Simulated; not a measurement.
# The cost of calculations on C5H6N2O2

C5H6N2O2 (SMILES Cn1cc(C(=O)O)cn1) has 15 atoms, and is taken here as neutral and with spin multiplicity 1. A run at the CCSD(T)/def2-SVP level (156 basis functions) finished in 66 s, on 4 threads of an Arm Neoverse V1. Every run below took under five minutes.

Neighbour distances include: C–O 1.21 to 1.36 Å, N–N 1.35 Å, C–N 1.33 to 1.45 Å, C–C 1.39 to 1.46 Å. Single points, computed with an electronic-structure code. Hardware for each run: 4 threads of an Arm Neoverse V1.
- MP2 (def2-TZVPP, 363 functions; 9 frozen orbitals): 12 s; energy −453.29383 hartree, correlation energy −1.66334 hartree
- CCSD(T) (def2-SVP, 156 functions; 9 frozen orbitals): 66 s; energy −452.54804 hartree, correlation energy −1.43687 hartree

No ratio is drawn from the two times, since the runs differ in settings.

Another geometry was used too. Neighbour distances include: C–O 1.21 to 1.35 Å, N–N 1.33 Å, C–N 1.31 to 1.43 Å, C–C 1.39 to 1.45 Å. Single point, computed with an electronic-structure code. Settings: def2-SVP (156 functions); no search from other starts. r²SCAN-D4 took 2.2 s on 4 threads of an Arm Neoverse V1. Result: energy −453.52270 hartree.

The CCSD(T)/def2-SVP run was launched with `dft run input.yaml --threads 4 --pin off --max-ram 7830MiB --events-out events.jsonl --progress --plain --runs-dir runs`.

Times are wall-clock times, each measured once on a shared host, where other jobs can slow it. The times of the program are those of a development build of December 2026. Unless noted, its times include a search for a lower state from other starts. The results hold for the settings shown, and need not be converged.
